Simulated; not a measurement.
What PBE and HSE06 cost for BPb2HO4

The system is a crystal of composition BPb2HO4. A run at the HSE06 level (16 atoms, 4×4×2 k mesh) took 89 s, on one NVIDIA H100 GPU and 2 threads of an AMD EPYC 7R13 (Zen 3). Every run below took under five minutes.

Cell: 16 atoms, space group C2/m, edges of 6.962, 6.962 and 7.309 Å, angles of 114°, 114° and 47.7°, 14.68 Å³ per atom. Single points with forces, stress and bands on a path, run with an electronic-structure code. Settings: no spin polarisation. Each run used one NVIDIA H100 GPU and 2 threads of an AMD EPYC 7R13 (Zen 3).

Method  Basis        k mesh  Gap (eV)  Pressure (GPa)  Largest force (eV/Å)  Wall time  Notes
PBE     PAW, 420 eV  6×6×4   2.96      4.6             0.391                 5.0 s
r²SCAN  PAW, 500 eV  6×6×4   3.31      1.0             0.062                 8.9 s      also fields on a grid
HSE06   PAW, 420 eV  4×4×2   3.93      0.9             0.289                 89 s
PBE0    PAW, 420 eV  4×4×2   4.63      0.9             0.283                 2.4 min

No ratio to PBE is drawn for r²SCAN, HSE06 or PBE0, since the runs differ in settings.

Starting cell: 16 atoms, space group C2/m, edges of 7.089, 7.089 and 7.432 Å, angles of 114.1°, 114.1° and 47.6°, 15.42 Å³ per atom. Relaxation of cell and atoms, computed with an electronic-structure code. Settings: plane waves to 500 eV with PAW; a 4×4×4 k mesh; no spin polarisation. r²SCAN+rVV10 took 32 s on one NVIDIA H100 GPU and 2 threads of an AMD EPYC 7R13 (Zen 3). Result: relaxed volume 14.68 Å³/atom, gap 3.24 eV.

Times are wall-clock times, each measured once on a shared host, where other jobs can slow it. Other jobs may have used the GPU too. The program was a development build of December 2026, and later builds may differ in speed. Gaps are read on the k mesh, which can miss the band edges. Results belong to these settings; their convergence is not shown here.
